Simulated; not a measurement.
How long does PBE0 take for C25H30S3Si2?

C25H30S3Si2 (SMILES Cc1cc(-c2sc(-c3sc(C#C[Si](C)(C)C)cc3C)cc2C)sc1C#C[Si](C)(C)C) has 60 atoms, and is taken here as neutral and with spin multiplicity 1. A run at the PBE0-D4/def2-SVP level (590 basis functions) took 11 s, on one NVIDIA H100 GPU and 2 threads of an AMD EPYC 7R13 (Zen 3), building on an earlier run. Every run below took under a minute.

Neighbour distances: C–S 1.74 to 1.75 Å, Si–C 1.84 to 1.88 Å, C–C 1.23 to 1.50 Å, C–H 1.09 to 1.10 Å. Single points, computed with an electronic-structure code. Settings: def2-SVP (590 functions); no search from other starts; density fitting; started from an earlier run. Each one ran with one NVIDIA H100 GPU and 2 threads of an AMD EPYC 7R13 (Zen 3).

Method     Energy (hartree)  HOMO–LUMO gap (eV)  Dipole (D)  Wall time  Notes
PBE-D4     −2741.02505       1.95                0.81        10 s       also forces
r²SCAN-D4  −2742.35338       2.08                –           11 s
PBE0-D4    −2741.28873       3.28                –           11 s

No ratio to PBE-D4 is drawn for r²SCAN-D4 or PBE0-D4, since the runs differ in settings.

The PBE0-D4 run was launched with:
    dft run in.yaml --threads 2 --pin off --events-out ev --progress --plain --max-ram 32768MiB --backend cuda --devices 0, --max-vram 18GiB

Each time is the wall time of a single run on a host shared with other jobs, which makes it rough. Other jobs may have used the GPU too. The program was a development build of December 2026, and later builds may differ in speed. Results belong to these settings; their convergence is not shown here.
